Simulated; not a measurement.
# Ti3Se4 at 2 levels of theory: results, times and hardware

The system is a crystal of composition Ti3Se4. A run at the r²SCAN level (7 atoms, 9×9×6 k mesh) took 20 s, on 4 threads of an AMD EPYC 9R45 (Zen 5). Every run below took under a minute.

Cell: 7 atoms, space group C2/m, edges of 7.048, 7.048 and 6.477 Å, angles of 116.7°, 116.7° and 29.6°, 20.13 Å³ per atom. Single points with forces and stress, computed with an electronic-structure code.

| Method | Basis | k mesh | Gap (eV) | Pressure (GPa) | Largest force (eV/Å) | Net moment (μB) | Wall time | Hardware | Notes |
| --- | --- | --- | --- | --- | --- | --- | --- | --- | --- |
| PBE | PAW, 420 eV | 6×6×4 | none | −1.1 | 0.203 | 0.88 | 33 s | 4 threads, Arm Neoverse V1 | spin-polarised; also populations |
| r²SCAN | PAW, 600 eV | 9×9×6 | none | −2.2 | 0.194 | – | 20 s | 4 threads, AMD EPYC 9R45 (Zen 5) | no spin polarisation |

No ratio is drawn from the two times, since the runs differ in hardware and settings.

The r²SCAN run was launched with `dft run input.yaml --threads 4 --pin off --max-ram 14336MiB --backend cpu --events-out ev --progress --plain --runs-dir out`.

Times are wall-clock times, each measured once on a host shared with other jobs, which makes it rough. The times of the program are those of a development build of December 2026. The results hold for the settings shown, and need not be converged.
